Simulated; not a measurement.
Timings for ZnNH3Cl5: PBE, PBE0 and more

ZnNH3Cl5 has 10 atoms, and is taken here with a charge of −3 and with spin multiplicity 3, which need not be its ground state. A run at the PBE0-D4/def2-SVP level (150 basis functions) finished in 54 s, on 4 threads of an Intel Xeon at 2.7 GHz.

Neighbour distances: Zn–Cl 2.28 Å, Zn–N 2.13 Å, N–H 1.02 Å. No bond of normal length joins ZnNH3Cl3, Cl and Cl, which come within 19.50 Å. Single points, run with an electronic-structure code. Settings: def2-SVP (150 functions); unrestricted; no search from other starts. Each run used 4 threads of an Intel Xeon at 2.7 GHz.

Method     Energy (hartree)  Wall time  Notes
PBE-D4     −4134.71830       27 s       started from an earlier run
r²SCAN-D4  −4135.83469       82 s       started from an earlier run
PBE0-D4    −4134.92335       54 s

No ratio to PBE-D4 is drawn for r²SCAN-D4 or PBE0-D4, because of different settings or a start from an earlier run. The highest filled level lies above zero in at least one run, where the extra charge is then held only by the finite basis.

The PBE0-D4 run was launched with:
    dft run in.yaml --threads 4 --pin off --events-out ev --progress --plain --max-ram 4787MiB

Times are wall-clock times, each measured once on a host shared with other jobs, which makes it rough. The program was a development build of December 2026, and later builds may differ in speed. Results belong to these settings; their convergence is not shown here.
